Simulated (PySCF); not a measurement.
# What ωB97X and PBE0 cost for C5H11O3

C5H11O3 (SMILES CCCC([O-])(O)OC) has 19 atoms, and is taken here with a charge of −1 and with spin multiplicity 1. An NMR calculation at the PBE0/pcSseg-1 level (191 basis functions) needed 25 s in PySCF, on 1 thread of an Arm Neoverse V1. Every run below took under a minute.

Neighbour distances: C–O 1.28 to 1.48 Å, C–C 1.52 to 1.54 Å, O–H 0.96 Å, C–H 1.10 to 1.11 Å. NMR calculation, computed with PySCF 2.14.0 (with in-house routines). Settings: pcSseg-1 (191 functions); density fitting. PBE0 took 25 s on 1 thread of an Arm Neoverse V1. Result: mean C shielding 133.8 ppm, mean H shielding 29.77 ppm, HOMO–LUMO gap 6.00 eV.

The geometry is the same as above. Single point, computed with PySCF 2.14.0 (with in-house routines). Settings: ma-def2-SVP (199 functions); density fitting; continuum solvent, dichloromethane. ωB97X-D3(BJ) took 14 s on 1 thread of an Arm Neoverse V1. Result: energy −422.80749 hartree, HOMO–LUMO gap 10.32 eV.

Times are wall-clock times, each measured once on a shared host, where other jobs can slow it. Results belong to these settings; their convergence is not shown here.
